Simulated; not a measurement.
The cost of calculations on C4H6AlClO2

C4H6AlClO2 has 14 atoms, and is taken here with a charge of +1 and with spin multiplicity 2. A run at the CCSD(T)/def2-TZVPP level (354 basis functions) needed 2.3 min, on one NVIDIA H100 GPU and 2 threads of an AMD EPYC 7R13 (Zen 3). Every run below took under five minutes.

Neighbour distances include: Al–Cl 2.12 Å, Al–O 1.83 Å, Al–C 1.93 Å, C–O 1.27 Å. Single points, run with an electronic-structure code. Settings: unrestricted. Hardware for each run: one NVIDIA H100 GPU and 2 threads of an AMD EPYC 7R13 (Zen 3).

Method     Basis                       Energy (hartree)  Correlation energy (hartree)  Wall time  Notes
PBE-D4     def2-TZVPP (354 functions)  −1008.41629       –                             10 s
r²SCAN-D4  def2-TZVPP (354 functions)  −1008.87580       –                             11 s
B3LYP-D4   def2-TZVPP (354 functions)  −1009.14461       –                             11 s
PBE0-D4    def2-TZVPP (354 functions)  −1008.47486       –                             14 s
ωB97M-V    def2-TZVPP (354 functions)  −1008.92324       –                             13 s
B2PLYP     def2-TZVPP (354 functions)  −1008.59309       –                             9.6 s      16 frozen orbitals
MP2        def2-QZVPP (662 functions)  −1007.54807       −1.40408                      20 s       16 frozen orbitals
CCSD(T)    def2-TZVPP (354 functions)  −1007.54137       −1.43105                      2.3 min    16 frozen orbitals

No ratio to PBE-D4/def2-TZVPP is drawn for the higher levels, because of different settings or searches for a lower state. ⟨S²⟩ of the unrestricted determinant reaches 0.95, against 0.75 for a pure spin state.

The CCSD(T)/def2-TZVPP run was launched with:
    dft run in.yaml --threads 2 --pin off --events-out ev --progress --plain --max-ram 32768MiB --backend cuda --devices 0, --max-vram 18GiB

Each time is the wall time of a single run on a host shared with other jobs, which makes it rough. Other jobs may have used the GPU too. The program was a development build of December 2026, and later builds may differ in speed. Unless noted, its times include a search for a lower state from other starts. The results hold for the settings shown, and need not be converged.
